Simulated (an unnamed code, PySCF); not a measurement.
Timings for C5H9B2N: r²SCAN, CCSD(T) and more

C5H9B2N (SMILES BCBn1cccc1) has 17 atoms, and is taken here as neutral and with spin multiplicity 1. A run at the CCSD(T)/def2-SVP level (157 basis functions) finished in 59 s in the unnamed code, on 4 threads of an Arm Neoverse V1.

Neighbour distances include: C–N 1.40 Å, C–C 1.38 to 1.44 Å, B–N 1.44 Å, B–C 1.56 to 1.58 Å. Single points, run with the unnamed code. Hardware for each run: 4 threads of an Arm Neoverse V1.

Method   Basis                       Energy (hartree)  Correlation energy (hartree)  Wall time  Notes
MP2      def2-TZVPP (374 functions)  −299.71810        −1.21169                      26 s       8 frozen orbitals
CCSD(T)  def2-SVP (157 functions)    −299.28861        −1.10475                      59 s       8 frozen orbitals

No ratio is drawn from the two times, since the runs differ in settings.

Another geometry was used too. Neighbour distances include: C–N 1.39 Å, B–N 1.43 Å, C–C 1.36 to 1.44 Å, B–C 1.55 to 1.57 Å. NMR calculation, run with PySCF 2.14.0 (with in-house routines). Settings: pcSseg-1 (181 functions); density fitting; CAM-B3LYP. Result: mean C shielding 69.8 ppm, mean H shielding 25.22 ppm, HOMO–LUMO gap 7.00 eV.

Another geometry was used too. Neighbour distances include: C–N 1.38 Å, C–C 1.36 to 1.42 Å, B–N 1.42 Å, B–C 1.56 to 1.58 Å. Single point, computed with the unnamed code. Settings: def2-SVP (157 functions); no search from other starts. r²SCAN-D4 took 2.3 s on 4 threads of an Arm Neoverse V1. Result: energy −299.99463 hartree.

The CCSD(T)/def2-SVP run was launched with:
    dft run input.yaml --threads 4 --pin off --max-ram 7830MiB --events-out events.jsonl --progress --plain --runs-dir runs

Each time is the wall time of a single run on a shared host, where other jobs can slow it. The unnamed code was a development build of December 2026, and later builds may differ in speed. Unless noted, its times include a search for a lower state from other starts. Results belong to these settings; their convergence is not shown here.
